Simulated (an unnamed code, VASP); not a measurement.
# NaNbCl6: results and run times by method

The system is a crystal of composition NaNbCl6. A relaxation of cell and atoms at the r²SCAN+rVV10 level (8 atoms, 6×6×2 k mesh) needed 2.2 h in VASP, with 1 MPI rank on an Intel Xeon.

Starting cell: 8 atoms, space group P4/mmm, edges of 4.235, 4.235 and 10.318 Å, angles of 90°, 23.13 Å³ per atom. Relaxation of cell and atoms, computed with VASP 6.6.1. Settings: plane waves to 550 eV with PAW (Cl, Na_pv, Nb_sv); a 6×6×2 k mesh; no spin polarisation. r²SCAN+rVV10 took 2.2 h with 1 MPI rank on an Intel Xeon. Result: relaxed volume 22.11 Å³/atom, no gap.

The time of r²SCAN+rVV10 includes a first relaxation with PBE, which took 46 min.

Starting cell: 8 atoms, space group P1, edges of 4.261, 4.280 and 10.244 Å, angles of 89.5°, 90.6° and 90.2°, 23.36 Å³ per atom. Relaxation of cell and atoms, run with the unnamed code. Settings: plane waves to 420 eV with PAW; a 4×4×2 k mesh; no spin polarisation; PBEsol. Result: relaxed volume 29.89 Å³/atom, gap 2.36 eV.

Each step of the r²SCAN+rVV10 run was launched with `mpirun -np 1 vasp_std > vasp.out`.

Times are wall-clock times, each measured once on a shared host, where other jobs can slow it. The unnamed code was a development build of December 2026. Gaps are read on the k mesh, which can miss the band edges. Results belong to these settings; their convergence is not shown here.
